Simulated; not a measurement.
How long does CCSD(T) take for CKS2?

CKS2 (SMILES S=C=S.[K+]) has 4 atoms, and is taken here with a charge of +1 and with spin multiplicity 1. A run at the CCSD(T)/def2-TZVPPD level (175 basis functions) finished in 34 s, on 2 threads of an Arm Neoverse V1. Every run below took under a minute.

Neighbour distances: C–S 1.55 Å. No bond of normal length joins K and CS2, which come within 3.77 Å. Single points, run with an electronic-structure code. Each one ran with 2 threads of an Arm Neoverse V1.

Method     Basis                        Energy (hartree)  Correlation energy (hartree)  HOMO–LUMO gap (eV)  Wall time  Notes
BLYP-D4    def2-TZVPPD (175 functions)  −1434.30316       –                             –                   3.0 s
PBE-D4     def2-TZVPPD (175 functions)  −1433.69851       –                             –                   2.7 s
B97M-V     def2-TZVPPD (175 functions)  −1433.93971       –                             –                   10 s
r²SCAN-D4  def2-TZVPPD (175 functions)  −1434.18556       –                             –                   6.0 s
B3LYP-D4   def2-TZVPPD (175 functions)  −1434.34749       –                             –                   4.4 s
PBE0-D4    def2-TZVPPD (175 functions)  −1433.79958       –                             5.64                3.9 s
ωB97M-V    def2-TZVPPD (175 functions)  −1434.21018       –                             –                   12 s
B2PLYP     def2-TZVPPD (175 functions)  −1433.86318       –                             –                   6.0 s      16 frozen orbitals
MP2        def2-QZVPPD (291 functions)  −1432.73929       −0.73351                      –                   11 s       16 frozen orbitals
CCSD(T)    def2-TZVPPD (175 functions)  −1432.68167       −0.70986                      –                   34 s       16 frozen orbitals

On like hardware and at like settings, ωB97M-V/def2-TZVPPD took about 4.4 times as long as PBE-D4/def2-TZVPPD, B2PLYP/def2-TZVPPD about 2.2 times and CCSD(T)/def2-TZVPPD about 12 times. No ratio to PBE-D4/def2-TZVPPD is drawn for MP2/def2-QZVPPD, since the runs differ in settings.

The CCSD(T)/def2-TZVPPD run was launched with:
    dft run in.yaml --threads 2 --pin off --events-out ev --progress --plain --max-ram 5222MiB

Times are wall-clock times, each measured once on a host shared with other jobs, which makes it rough. The times of the program are those of a development build of December 2026. Unless noted, its times include a search for a lower state from other starts. The results hold for the settings shown, and need not be converged.
